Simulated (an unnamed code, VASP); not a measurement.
# Timings for Al3BAs4: PBE, HSE06 and more

The system is a crystal of composition Al3BAs4. A run at the HSE06 level (8 atoms, 4×2×4 k mesh) finished in 3.3 min in the unnamed code, on 4 threads of an AMD EPYC (Zen 3).

Cell: 8 atoms, space group Pmm2, edges of 3.836, 7.739 and 5.508 Å, angles of 90°, 20.44 Å³ per atom. Single points with forces, stress and bands on a path, computed with the unnamed code. Settings: no spin polarisation. Each one ran with 4 threads of an AMD EPYC (Zen 3).

| Method | Basis | k mesh | Gap (eV) | Pressure (GPa) | Largest force (eV/Å) | Wall time |
| --- | --- | --- | --- | --- | --- | --- |
| PBE | PAW, 420 eV | 6×4×6 | 0.88 | 1.8 | 0.183 | 25 s |
| r²SCAN | PAW, 500 eV | 6×4×6 | 1.19 | 0.0 | 0.002 | 26 s |
| HSE06 | PAW, 420 eV | 4×2×4 | 1.55 | 0.0 | 0.179 | 3.3 min |
| PBE0 | PAW, 420 eV | 4×2×4 | 2.23 | −0.1 | 0.175 | 4.4 min |

No ratio to PBE is drawn for r²SCAN, HSE06 or PBE0, since the runs differ in settings.

Starting cell: 8 atoms, space group Pmm2, edges of 3.862, 7.796 and 5.552 Å, angles of 90°, 20.90 Å³ per atom. Relaxation of cell and atoms, computed with VASP 6.6.1. Settings: plane waves to 550 eV with PAW (Al, As, B); a 6×4×4 k mesh; no spin polarisation. r²SCAN result: relaxed volume 20.44 Å³/atom, gap 1.18 eV.

The HSE06 run was launched with `dft run input.yaml --threads 4 --pin off --max-ram 6451MiB --backend cpu --events-out ev --progress --plain --runs-dir out`.

Each time is the wall time of a single run on a host shared with other jobs, which makes it rough. The unnamed code was a development build of December 2026, and later builds may differ in speed. Gaps are read on the k mesh, which can miss the band edges. Results belong to these settings; their convergence is not shown here.
